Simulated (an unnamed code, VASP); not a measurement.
BiSb: LDA and r²SCAN

The system is a crystal of composition BiSb. A relaxation of cell and atoms at the r²SCAN level (2 atoms, 6×6×6 k mesh) finished in 15 s in the unnamed code, on 1 thread of an Arm Neoverse V2.

Starting cell: 2 atoms, space group Fm-3m, edges of 3.997 Å, angles of 60°, 22.58 Å³ per atom. Relaxation of cell and atoms, computed with the unnamed code. Settings: plane waves to 500 eV with PAW; a 6×6×6 k mesh; no spin polarisation. r²SCAN took 15 s on 1 thread of an Arm Neoverse V2. Result: relaxed volume 32.21 Å³/atom, no gap.

Starting cell: 2 atoms, space group Fm-3m, edges of 4.261 Å, angles of 60°, 27.36 Å³ per atom. Relaxation of cell and atoms, run with VASP 6.6.1. Settings: plane waves to 500 eV with PAW (Bi_d, Sb); a 12×12×12 k mesh; no spin polarisation; LDA. Result: relaxed volume 30.58 Å³/atom, no gap.

The r²SCAN run was launched with:
    dft run input.yaml --threads 1 --pin off --max-ram 2560MiB --backend cpu --events-out ev --progress --plain --runs-dir out

Times are wall-clock times, each measured once on a host shared with other jobs, which makes it rough. The unnamed code was a development build of December 2026, and later builds may differ in speed. Results belong to these settings; their convergence is not shown here.
